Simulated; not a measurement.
GeNH3 at 12 levels of theory: results, times and hardware

GeNH3 has 5 atoms, and is taken here as neutral and with spin multiplicity 5, which need not be its ground state. A run at the CCSDT(Q)/cc-pVDZ level (56 basis functions) finished in 30 s, on 1 thread of an Arm Neoverse V2. Every run below took under a minute.

Neighbour distances: Ge–N 1.89 Å, Ge–H 1.54 Å. Single points, run with an electronic-structure code. Each run used 1 thread of an Arm Neoverse V2.

Method    Basis                   Energy (hartree)  Correlation energy (hartree)  Wall time  Notes
PBE       cc-pVDZ (56 functions)  −2132.76995       –                             6.0 s      unrestricted
revPBE    cc-pVDZ (56 functions)  −2132.98463       –                             6.0 s      unrestricted
r²SCAN    cc-pVDZ (56 functions)  −2133.12277       –                             12 s       unrestricted
HF        cc-pVDZ (56 functions)  −2131.24122       –                             0.69 s     unrestricted
B3LYP     cc-pVDZ (56 functions)  −2133.20471       –                             2.1 s      unrestricted
HSE06     cc-pVDZ (56 functions)  −2132.83044       –                             2.0 s      unrestricted
PBE0      cc-pVDZ (56 functions)  −2132.83279       –                             2.0 s      unrestricted
B2PLYP    cc-pVDZ (56 functions)  −2132.67883       –                             2.0 s      15 frozen orbitals; unrestricted
RPA@PBE   cc-pVDZ (56 functions)  −2131.58180       −0.38831                      9.0 s      15 frozen orbitals; unrestricted
CCSD(T)   cc-pVDZ (56 functions)  −2131.46708       −0.22586                      2.9 s      15 frozen orbitals; unrestricted
CCSDT     STO-3G (26 functions)   −2106.99117       −0.05610                      1.4 s      15 frozen orbitals; restricted open-shell; also forces
CCSDT(Q)  cc-pVDZ (56 functions)  −2131.46849       −0.22726                      30 s       15 frozen orbitals; unrestricted

No ratio to PBE/cc-pVDZ is drawn for the higher levels, because of different settings or searches for a lower state. CCSDT(Q)/cc-pVDZ lies 1.41 millihartree below CCSD(T)/cc-pVDZ.

The CCSDT(Q)/cc-pVDZ run was launched with:
    dft run in.yaml --threads 1 --pin off --events-out ev --progress --plain --max-ram 2393MiB

Each time is the wall time of a single run on a shared host, where other jobs can slow it. The program was a development build of December 2026, and later builds may differ in speed. Unless noted, its times include a search for a lower state from other starts. Results belong to these settings; their convergence is not shown here.
